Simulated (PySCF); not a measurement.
# Timings for C3H10O3Si: KT3 and PBE0

C3H10O3Si (SMILES CC(C)O[SiH](O)O) has 17 atoms, and is taken here as neutral and with spin multiplicity 1. A TDDFT calculation at the PBE0/def2-SVPD level (233 basis functions) needed 45 s in PySCF, on 1 thread of an Intel Xeon Platinum 8488C (Sapphire Rapids). Every run below took under a minute.

Neighbour distances include: Si–O 1.61 to 1.63 Å, C–O 1.41 Å, C–C 1.52 to 1.53 Å, Si–H 1.46 Å. TDDFT calculations with polarisability, run with PySCF 2.14.0 (with in-house routines). Settings: density fitting.
- KT3 (def2-SVP, 152 functions; 3 singlets and 2 triplets): 25 s on 1 thread of an Intel Xeon at 2.6 GHz; lowest singlet excitation 7.25 eV, HOMO–LUMO gap 7.19 eV
- PBE0 (def2-SVPD, 233 functions; 6 singlets and 2 triplets): 45 s on 1 thread of an Intel Xeon Platinum 8488C (Sapphire Rapids); lowest singlet excitation 7.68 eV, HOMO–LUMO gap 8.63 eV

No ratio is drawn from the two times, since the runs differ in hardware and settings.

Each time is the wall time of a single run on a shared host, where other jobs can slow it. The results hold for the settings shown, and need not be converged.
